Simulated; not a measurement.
# What PBE and CCSD(T) cost for Cu3H4

Cu3H4 has 7 atoms, and is taken here as neutral and with spin multiplicity 4, which need not be its ground state. A run at the CCSD(T)/def2-SVP level (113 basis functions) took 36 s, on 4 threads of an Arm Neoverse V1, building on an earlier run. Every run below took under a minute.

Neighbour distances: Cu–Cu 2.34 to 2.49 Å, Cu–H 1.54 to 1.87 Å. Single points, computed with an electronic-structure code. Settings: unrestricted; no search from other starts. Each one ran with 4 threads of an Arm Neoverse V1.

| Method | Basis | Energy (hartree) | Correlation energy (hartree) | Wall time | Notes |
| --- | --- | --- | --- | --- | --- |
| LDA | def2-TZVP (159 functions) | −4915.58181 | – | 2.0 s | started from an earlier run |
| PBE-D4 | def2-TZVP (159 functions) | −4923.15749 | – | 3.8 s | started from an earlier run |
| B97M-V | def2-TZVP (159 functions) | −4922.86177 | – | 16 s | started from an earlier run |
| r²SCAN-D4 | def2-TZVP (159 functions) | −4923.85143 | – | 10 s | started from an earlier run |
| HF | STO-3G (58 functions) | −4863.61586 | – | 3.3 s |  |
| HSE06-D4 | def2-TZVP (159 functions) | −4923.10736 | – | 6.5 s | started from an earlier run |
| PBE0-D4 | def2-TZVP (159 functions) | −4923.11719 | – | 7.5 s | started from an earlier run |
| ωB97M-V | def2-TZVP (159 functions) | −4923.54297 | – | 22 s | started from an earlier run |
| PBE-QIDH | def2-TZVP (159 functions) | −4922.19482 | – | 17 s | 27 frozen orbitals; started from an earlier run |
| MP2 | def2-TZVP (159 functions) | −4920.19547 | −1.19393 | 8.0 s | 27 frozen orbitals; started from an earlier run |
| RPA@PBE | def2-TZVP (159 functions) | −4920.56250 | −1.82772 | 8.0 s | 27 frozen orbitals; started from an earlier run |
| CCSD(T) | def2-SVP (113 functions) | −4919.21287 | −0.90910 | 36 s | 27 frozen orbitals; started from an earlier run |

No ratio to PBE-D4/def2-TZVP is drawn for the higher levels, because of different settings or a start from an earlier run. ⟨S²⟩ of the unrestricted determinant reaches 6.22, against 3.75 for a pure spin state. The T1 diagnostic reaches 0.093, so coupled cluster is less dependable here than usual.

The CCSD(T)/def2-SVP run was launched with `dft run in.yaml --threads 4 --pin off --events-out ev --progress --plain --max-ram 3916MiB`.

Each time is the wall time of a single run on a host shared with other jobs, which makes it rough. The program was a development build of December 2026, and later builds may differ in speed. Results belong to these settings; their convergence is not shown here.
